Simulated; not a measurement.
# What r²SCAN and CCSD(T) cost for C4H7AlO2

C4H7AlO2 has 14 atoms, and is taken here as neutral and with spin multiplicity 1. A run at the CCSD(T)/def2-SVP level (137 basis functions) took 19 s, on 2 threads of an Intel Xeon 6975P-C (Granite Rapids). Every run below took under a minute.

Neighbour distances include: Al–O 1.78 Å, Al–C 1.95 Å, C–O 1.21 to 1.31 Å, C–C 1.37 to 1.44 Å. Single points, computed with an electronic-structure code. Each run used 2 threads of an Intel Xeon 6975P-C (Granite Rapids).
- MP2 (def2-TZVPP, 326 functions; 11 frozen orbitals): 13 s; energy −548.53527 hartree, correlation energy −1.19464 hartree
- CCSD(T) (def2-SVP, 137 functions; 11 frozen orbitals): 19 s; energy −547.94844 hartree, correlation energy −1.04999 hartree

No ratio is drawn from the two times, since the runs differ in settings.

Another geometry was used too. Neighbour distances include: Al–O 1.68 Å, Al–C 1.98 Å, C–O 1.20 to 1.32 Å, C–C 1.35 to 1.44 Å. Single point, run with an electronic-structure code. Settings: def2-SVP (137 functions); no search from other starts. r²SCAN-D4 took 2.6 s on 2 threads of an Intel Xeon 6975P-C (Granite Rapids). Result: energy −549.03100 hartree, HOMO–LUMO gap 3.68 eV.

The CCSD(T)/def2-SVP run was launched with `dft run input.yaml --threads 2 --pin off --max-ram 5220MiB --events-out events.jsonl --progress --plain --runs-dir runs`.

Each time is the wall time of a single run on a shared host, where other jobs can slow it. The program was a development build of December 2026, and later builds may differ in speed. Unless noted, its times include a search for a lower state from other starts. Results belong to these settings; their convergence is not shown here.
